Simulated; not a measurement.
# Timings for Pb12H2Se: LDA, r²SCAN and more

The system is a slab of composition Pb12H2Se. A run at the r²SCAN level (15 atoms, 5×5×1 k mesh) needed 86 s, on 4 threads of an AMD EPYC 9R45 (Zen 5). Every run below took under five minutes.

Cell: 15 atoms, edges of 6.986, 6.986 and 23.704 Å, angles of 90°, 90° and 120°. Single points with forces and bands on a path, computed with an electronic-structure code. Settings: a 5×5×1 k mesh; no spin polarisation. Each run used 4 threads of an AMD EPYC 9R45 (Zen 5).
- LDA (plane waves to 420 eV with PAW; also band characters): 76 s; no gap, largest force 1.043 eV/Å
- revPBE (plane waves to 420 eV with PAW; also band characters): 77 s; no gap, largest force 1.260 eV/Å
- r²SCAN (plane waves to 500 eV with PAW): 86 s; no gap, largest force 1.576 eV/Å

No ratio to LDA is drawn for r²SCAN, since the runs differ in settings. The forces show that the atoms are well away from equilibrium.

The r²SCAN run was launched with `dft run input.yaml --threads 4 --pin off --max-ram 11264MiB --backend cpu --events-out ev --progress --plain --runs-dir out`.

Each time is the wall time of a single run on a host shared with other jobs, which makes it rough. The times of the program are those of a development build of December 2026. The results hold for the settings shown, and need not be converged.
